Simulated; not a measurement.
# What PBE and CCSD(T) cost for NaBGeH4

NaBGeH4 has 7 atoms, and is taken here as neutral and with spin multiplicity 1. A run at the CCSD(T)/def2-TZVPP level (167 basis functions) took 42 s, on 2 threads of an Arm Neoverse V2. Every run below took under a minute.

Neighbour distances: B–Ge 2.06 Å, Na–B 2.48 Å, Ge–H 1.55 Å, B–H 1.21 Å. Single points, computed with an electronic-structure code. Settings: def2-TZVPP (167 functions). Each run used 2 threads of an Arm Neoverse V2.

| Method | Energy (hartree) | Correlation energy (hartree) | HOMO–LUMO gap (eV) | Wall time | Notes |
| --- | --- | --- | --- | --- | --- |
| PBE-D4 | −2265.99478 | – | – | 1.9 s |  |
| r²SCAN-D4 | −2266.41288 | – | – | 3.6 s |  |
| B3LYP-D4 | −2266.55428 | – | – | 2.8 s |  |
| PBE0-D4 | −2266.07261 | – | 3.31 | 2.4 s |  |
| ωB97M-V | −2266.31424 | – | – | 9.5 s |  |
| CCSD(T) | −2264.75257 | −0.59571 | – | 42 s | 11 frozen orbitals |

At the same numerical settings on the same kind of machine, r²SCAN-D4 took about 1.9 times as long as PBE-D4, ωB97M-V about 4.9 times and CCSD(T) about 21 times.

The CCSD(T) run was launched with `dft run in.yaml --threads 2 --pin off --events-out ev --progress --plain --max-ram 4352MiB`.

Times are wall-clock times, each measured once on a host shared with other jobs, which makes it rough. The times of the program are those of a development build of December 2026. Unless noted, its times include a search for a lower state from other starts. Results belong to these settings; their convergence is not shown here.
